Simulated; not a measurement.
How long does CCSD(T) take for CH5N2?

CH5N2 (SMILES C#N.[NH4+]) has 8 atoms, and is taken here with a charge of +1 and with spin multiplicity 1. A run at the CCSD(T)/def2-TZVPPD level (196 basis functions) finished in 39 s, on 2 threads of an Arm Neoverse V1.

Neighbour distances: C–N 1.14 Å, N–H 1.02 to 1.06 Å, C–H 1.07 Å. No bond of normal length joins NH4 and CHN, which come within 1.70 Å. Single points, computed with an electronic-structure code. Each one ran with 2 threads of an Arm Neoverse V1.

Method     Basis                        Energy (hartree)  Correlation energy (hartree)  HOMO–LUMO gap (eV)  Wall time  Notes
BLYP-D4    def2-TZVPPD (196 functions)  −150.38016        –                             –                   1.8 s
PBE-D4     def2-TZVPPD (196 functions)  −150.23479        –                             –                   1.6 s
B97M-V     def2-TZVPPD (196 functions)  −150.39704        –                             –                   6.5 s
r²SCAN-D4  def2-TZVPPD (196 functions)  −150.32985        –                             –                   2.6 s
HF         STO-3G (20 functions)        −147.58518        –                             –                   0.10 s
HSE06-D4   def2-TZVPPD (196 functions)  −150.23236        –                             –                   2.1 s
PBE0-D4    def2-TZVPPD (196 functions)  −150.24055        –                             10.46               1.8 s
ωB97M-V    def2-TZVPPD (196 functions)  −150.35490        –                             –                   6.5 s
B2PLYP     def2-TZVPPD (196 functions)  −150.30378        –                             –                   4.3 s      3 frozen orbitals
MP2        def2-QZVPPD (354 functions)  −150.12935        −0.61381                      –                   12 s       3 frozen orbitals
CCSD(T)    def2-TZVPPD (196 functions)  −150.13029        −0.62101                      –                   39 s       3 frozen orbitals

With matching settings and hardware, ωB97M-V/def2-TZVPPD took about 4.0 times as long as PBE-D4/def2-TZVPPD, B2PLYP/def2-TZVPPD about 2.7 times and CCSD(T)/def2-TZVPPD about 24 times. No ratio to PBE-D4/def2-TZVPPD is drawn for MP2/def2-QZVPPD, since the runs differ in settings.

The CCSD(T)/def2-TZVPPD run was launched with:
    dft run in.yaml --threads 2 --pin off --events-out ev --progress --plain --max-ram 5222MiB

Times are wall-clock times, each measured once on a shared host, where other jobs can slow it. The times of the program are those of a development build of December 2026. Unless noted, its times include a search for a lower state from other starts. Results belong to these settings; their convergence is not shown here.
